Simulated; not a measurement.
# GaNHOF: results and run times by method

GaNHOF (SMILES O=[N][GaH][F]) has 5 atoms, and is taken here as neutral and with spin multiplicity 3, which need not be its ground state. A run at the PBE0/def2-TZVPD level (180 basis functions) finished in 25 s, on 1 thread of an AMD EPYC (Zen 3). Every run below took under a minute.

Neighbour distances: Ga–F 1.74 Å, Ga–N 1.88 Å, N–O 1.20 Å, Ga–H 1.55 Å. Single point with forces, run with an electronic-structure code. Settings: def2-TZVPD (180 functions); unrestricted. PBE0 took 25 s on 1 thread of an AMD EPYC (Zen 3). Result: energy −2154.84513 hartree, dipole 2.22 D.

Another geometry was used too. Neighbour distances: Ga–F 1.75 Å, Ga–N 2.05 Å, N–O 1.18 Å, Ga–H 1.59 Å. Single point, computed with an electronic-structure code. Settings: def2-SVP (79 functions); unrestricted; no search from other starts. r²SCAN-D4 took 7.5 s on 1 thread of an AMD EPYC (Zen 3). Result: energy −2154.68042 hartree.

The PBE0/def2-TZVPD run was launched with `dft run input.yaml --threads 1 --pin off --max-ram 2610MiB --events-out events.jsonl --progress --plain --runs-dir runs`.

Each time is the wall time of a single run on a host shared with other jobs, which makes it rough. The program was a development build of December 2026, and later builds may differ in speed. Unless noted, its times include a search for a lower state from other starts. The results hold for the settings shown, and need not be converged.
